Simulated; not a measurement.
# How long does CCSD(T) take for Si2H2O?

Si2H2O (SMILES O[SiH]=[Si]) has 5 atoms, and is taken here as neutral and with spin multiplicity 3, which need not be its ground state. A run at the CCSD(T)/def2-TZVPP level (143 basis functions) needed 2.2 min, on 1 thread of an AMD EPYC (Zen 3). Every run below took under five minutes.

Neighbour distances: Si–Si 2.19 Å, Si–O 1.67 Å, Si–H 1.48 Å, O–H 0.95 Å. Single points, computed with an electronic-structure code. Settings: unrestricted. Each one ran with 1 thread of an AMD EPYC (Zen 3).

| Method | Basis | Energy (hartree) | Wall time | Notes |
| --- | --- | --- | --- | --- |
| r²SCAN-D4 | def2-SVP (60 functions) | −655.00371 | 5.7 s | no search from other starts |
| HF | STO-3G (25 functions) | −646.05925 | 1.4 s |  |

No ratio is drawn from the two times, since the runs differ in settings.

Another geometry was used too. Neighbour distances: Si–Si 2.27 Å, Si–O 1.66 Å, Si–H 1.50 Å, O–H 0.97 Å. Single point, computed with an electronic-structure code. Settings: def2-TZVPP (143 functions); unrestricted. CCSD(T) (11 frozen orbitals) took 2.2 min on 1 thread of an AMD EPYC (Zen 3). Result: energy −654.37914 hartree, correlation energy −0.47447 hartree.

The CCSD(T)/def2-TZVPP run was launched with `dft run input.yaml --threads 1 --pin off --max-ram 2610MiB --events-out events.jsonl --progress --plain --runs-dir runs`.

Times are wall-clock times, each measured once on a host shared with other jobs, which makes it rough. The program was a development build of December 2026, and later builds may differ in speed. Unless noted, its times include a search for a lower state from other starts. The results hold for the settings shown, and need not be converged.
